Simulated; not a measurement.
# What HF and r²SCAN cost for C2H3GaZn

C2H3GaZn has 7 atoms, and is taken here as neutral and with spin multiplicity 1. A run at the r²SCAN-D4/def2-SVP level (106 basis functions) finished in 4.2 s, on 2 threads of an Intel Xeon at 2.5 GHz (Skylake/Cascade Lake). Every run below took under ten seconds.

Neighbour distances include: Zn–Ga 2.73 Å, Ga–C 2.24 Å, Zn–C 2.11 Å, C–C 1.31 Å. No bond of normal length joins C2H2GaZn and H, which come within 1.92 Å. Single points, run with an electronic-structure code. Hardware for each run: 2 threads of an Intel Xeon at 2.5 GHz (Skylake/Cascade Lake).
- r²SCAN-D4 (def2-SVP, 106 functions; no search from other starts): 4.2 s; energy −3781.48506 hartree
- HF (STO-3G, 49 functions): 8.7 s; energy −3734.48497 hartree

No ratio is drawn from the two times, since the runs differ in settings.

The r²SCAN-D4/def2-SVP run was launched with `dft run input.yaml --threads 2 --pin off --max-ram 4350MiB --events-out events.jsonl --progress --plain --runs-dir runs`.

Each time is the wall time of a single run on a shared host, where other jobs can slow it. The program was a development build of December 2026, and later builds may differ in speed. Unless noted, its times include a search for a lower state from other starts. Results belong to these settings; their convergence is not shown here.
